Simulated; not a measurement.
# Timings for Cu2S: PBE and r²SCAN

The system is a crystal of composition Cu2S. A run at the r²SCAN level (6 atoms, 6×6×6 k mesh) needed 45 s, on 1 thread of an Arm Neoverse V1, building on an earlier run. Every run below took under a minute.

Cell: 6 atoms, space group Fd-3m, edges of 6.989 Å, angles of 60°, 40.23 Å³ per atom. Single points with analysis of states, run with an electronic-structure code. Settings: a 6×6×6 k mesh; no spin polarisation; started from an earlier run. Each run used 1 thread of an Arm Neoverse V1.

| Method | Basis | Gap (eV) | Wall time |
| --- | --- | --- | --- |
| PBE | PAW, 420 eV | 2.45 | 22 s |
| r²SCAN | PAW, 500 eV | 2.61 | 45 s |

No cost ratio is given, since the runs differ in settings.

The r²SCAN run was launched with `dft run input.yaml --threads 1 --pin off --max-ram 2560MiB --backend cpu --events-out ev --progress --plain --runs-dir out`.

Each time is the wall time of a single run on a shared host, where other jobs can slow it. The program was a development build of December 2026, and later builds may differ in speed. Gaps are read on the k mesh, which can miss the band edges. Results belong to these settings; their convergence is not shown here.
